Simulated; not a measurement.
# Timings for SiSbH4Cl: r²SCANh and PBE0

SiSbH4Cl has 7 atoms, and is taken here with a charge of −1 and with spin multiplicity 2. A run at the PBE0/def2-TZVPD level (181 basis functions) took 8.7 s, on 2 threads of an Arm Neoverse V1. Every run below took under five minutes.

Neighbour distances: Si–Sb 2.58 Å, Si–Cl 2.08 Å, Sb–H 1.72 Å, Si–H 1.49 Å. Single point, run with an electronic-structure code. Settings: def2-TZVPD (181 functions); unrestricted; no search from other starts; core potential. PBE0 took 8.7 s on 2 threads of an Arm Neoverse V1. Result: energy −992.12717 hartree.

Another geometry was used too. Neighbour distances: Si–Sb 2.57 Å, Si–Cl 2.06 Å, Sb–H 1.71 Å, Si–H 1.48 Å. Single point with forces, computed with an electronic-structure code. Settings: ANO-RCC-VTZP (192 functions); restricted open-shell. r²SCANh-D3(BJ)-ATM took 94 s on 2 threads of an Arm Neoverse V1. Result: energy −7234.87997 hartree.

The PBE0/def2-TZVPD run was launched with `dft run input.yaml --threads 2 --pin off --max-ram 5220MiB --events-out events.jsonl --progress --plain --runs-dir runs`.

Each time is the wall time of a single run on a shared host, where other jobs can slow it. The times of the program are those of a development build of December 2026. Unless noted, its times include a search for a lower state from other starts. Results belong to these settings; their convergence is not shown here.
